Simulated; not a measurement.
# The cost of calculations on V2SiS3

The system is a crystal of composition V2SiS3. A run at the r²SCAN level (6 atoms, 8×8×8 k mesh) finished in 1.7 min, on 1 thread of an Intel Xeon at 2.5 GHz (Skylake/Cascade Lake). Every run below took under five minutes.

Cell: 6 atoms, space group P4mm, edges of 4.611, 4.611 and 4.588 Å, angles of 90°, 16.26 Å³ per atom. Single points with forces and stress, computed with an electronic-structure code. Settings: an 8×8×8 k mesh; no spin polarisation. Each one ran with 1 thread of an Intel Xeon at 2.5 GHz (Skylake/Cascade Lake).

| Method | Basis | Gap (eV) | Pressure (GPa) | Largest force (eV/Å) | Wall time | Notes |
| --- | --- | --- | --- | --- | --- | --- |
| PBE | PAW, 420 eV | none | 0.0 | 0.000 | 4.6 min | also bands on a path, DOS, Bader charges, populations and fields on a grid |
| r²SCAN | PAW, 500 eV | none | −1.1 | 0.136 | 1.7 min |  |

No cost ratio is given, since the runs differ in settings.

The r²SCAN run was launched with `dft run input.yaml --threads 1 --pin off --max-ram 2560MiB --backend cpu --events-out ev --progress --plain --runs-dir out`.

Times are wall-clock times, each measured once on a shared host, where other jobs can slow it. The program was a development build of December 2026, and later builds may differ in speed. Results belong to these settings; their convergence is not shown here.
